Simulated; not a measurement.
# Timings for AlSiH3O: r²SCAN and PBE0

AlSiH3O (SMILES [Al][O][SiH3]) has 6 atoms, and is taken here as neutral and with spin multiplicity 3, which need not be its ground state. A run at the PBE0/def2-TZVPD level (153 basis functions) needed 77 s, on 2 threads of an Arm Neoverse V1. Every run below took under five minutes.

Neighbour distances: Si–O 1.64 Å, Al–O 1.71 Å, Si–H 1.48 Å. Single point, computed with an electronic-structure code. Settings: def2-TZVPD (153 functions); unrestricted. PBE0 took 77 s on 2 threads of an Arm Neoverse V1. Result: energy −608.64504 hartree.

Another geometry was used too. Neighbour distances: Si–O 1.64 Å, Al–O 1.68 Å, Si–H 1.46 Å. Single point, run with an electronic-structure code. Settings: def2-SVP (65 functions); unrestricted; no search from other starts. r²SCAN-D4 took 15 s on 2 threads of an Arm Neoverse V1. Result: energy −608.58626 hartree.

The PBE0/def2-TZVPD run was launched with `dft run input.yaml --threads 2 --pin off --max-ram 4350MiB --events-out events.jsonl --progress --plain --runs-dir runs`.

Each time is the wall time of a single run on a host shared with other jobs, which makes it rough. The times of the program are those of a development build of December 2026. Unless noted, its times include a search for a lower state from other starts. The results hold for the settings shown, and need not be converged.
